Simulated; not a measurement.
# CB2Si: results and run times by method

CB2Si (SMILES B#CB=[Si]) has 4 atoms, and is taken here as neutral and with spin multiplicity 1. A run at the r²SCAN-D4/def2-SVP level (60 basis functions) needed 1.6 s, on 1 thread of an Arm Neoverse V1. Every run below took under ten seconds.

Neighbour distances: B–Si 1.88 Å, B–C 1.38 Å. Single points, run with an electronic-structure code. Hardware for each run: 1 thread of an Arm Neoverse V1.
- r²SCAN-D4 (def2-SVP, 60 functions; no search from other starts): 1.6 s; energy −376.77202 hartree
- HF (STO-3G, 24 functions): 0.22 s; energy −371.35998 hartree

No ratio is drawn from the two times, since the runs differ in settings.

The r²SCAN-D4/def2-SVP run was launched with `dft run input.yaml --threads 1 --pin off --max-ram 2610MiB --events-out events.jsonl --progress --plain --runs-dir runs`.

Each time is the wall time of a single run on a shared host, where other jobs can slow it. The times of the program are those of a development build of December 2026. Unless noted, its times include a search for a lower state from other starts. Results belong to these settings; their convergence is not shown here.
